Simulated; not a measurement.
Cd6Si6P11Br: results and run times by method

The system is a supercell of composition Cd6Si6P11Br. A run at the HSE06 level (24 atoms, 1×1×1 shifted k mesh) took 9.4 s, on one NVIDIA H100 GPU and 4 threads of an AMD EPYC 7R13 (Zen 3). Every run below took under ten seconds.

Cell: 24 atoms, edges of 6.595, 6.595 and 19.786 Å, angles of 129.3°, 129.3° and 74.5°, 20.91 Å³ per atom. Single point with forces, populations and analysis of states, run with an electronic-structure code. Settings: plane waves to 420 eV with PAW; a 1×1×1 shifted k mesh; no spin polarisation; symmetry off. HSE06 took 9.4 s on one NVIDIA H100 GPU and 4 threads of an AMD EPYC 7R13 (Zen 3). Result: largest force 0.336 eV/Å.

At one k point in this cell, the results of HSE06 may be off.

Starting cell: 24 atoms, edges of 6.595, 6.595 and 19.786 Å, angles of 129.3°, 129.3° and 74.5°, 20.91 Å³ per atom. Its atoms' positions may differ from those above. Relaxation of the atoms, run with an electronic-structure code. Further output: populations. Settings: plane waves to 420 eV with PAW; a 1×1×1 shifted k mesh; no spin polarisation; symmetry off. PBEsol took 9.4 s on one NVIDIA H100 GPU and 4 threads of an AMD EPYC 7R13 (Zen 3). Result: gap 1.17 eV.

The HSE06 run was launched with:
    dft run in.yaml --threads 4 --pin off --max-ram 42750MiB --runs-dir r --events-out ev --progress --plain --backend cuda --devices 0, --max-vram 37GiB

Each time is the wall time of a single run on a host shared with other jobs, which makes it rough. Other jobs may have used the GPU too. The program was a development build of December 2026, and later builds may differ in speed. Gaps lie between the cell's highest filled and lowest empty level on the k mesh. The 1×1×1 mesh is coarse, and a denser one would cost more. The results hold for the settings shown, and need not be converged.
